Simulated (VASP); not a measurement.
# How long does r²SCAN take for Sr2LaSbO6?

The system is a periodic cell of composition Sr2LaSbO6. A run at the r²SCAN level (40 atoms, 3×3×3 k mesh) finished in 7.1 min in VASP, on one NVIDIA H100 GPU and 4 MPI ranks on an AMD EPYC 7R13 (Zen 3).

Cell: 40 atoms, space group Pn-3, edges of 8.540 Å, angles of 90°, 15.57 Å³ per atom. Single points with forces, stress and field gradients, run with VASP 6.6.1. Settings: a 3×3×3 k mesh; no spin polarisation.
- RPBE (plane waves to 520 eV with PAW (La, O, Sb, Sr_sv)): 19 min with 1 MPI rank on an Intel Xeon Platinum 8488C (Sapphire Rapids); gap 3.81 eV, pressure 4.1 GPa, largest force 0.039 eV/Å
- r²SCAN (plane waves to 580 eV with PAW (La, O, Sb, Sr_sv)): 7.1 min on one NVIDIA H100 GPU and 4 MPI ranks on an AMD EPYC 7R13 (Zen 3); gap 4.33 eV, pressure −2.6 GPa, largest force 0.492 eV/Å

No ratio is drawn from the two times, since the runs differ in hardware and settings. The time of r²SCAN includes a first step with PBE, which took 2.0 min. A busy host probably lengthened the run of r²SCAN.

Each step of the r²SCAN run was launched with `mpirun -np 4 vasp_std > vasp.out`.

Times are wall-clock times, each measured once on a host shared with other jobs, which makes it rough. Other jobs may have used the GPU too. Gaps are read on the k mesh, which can miss the band edges. The results hold for the settings shown, and need not be converged.
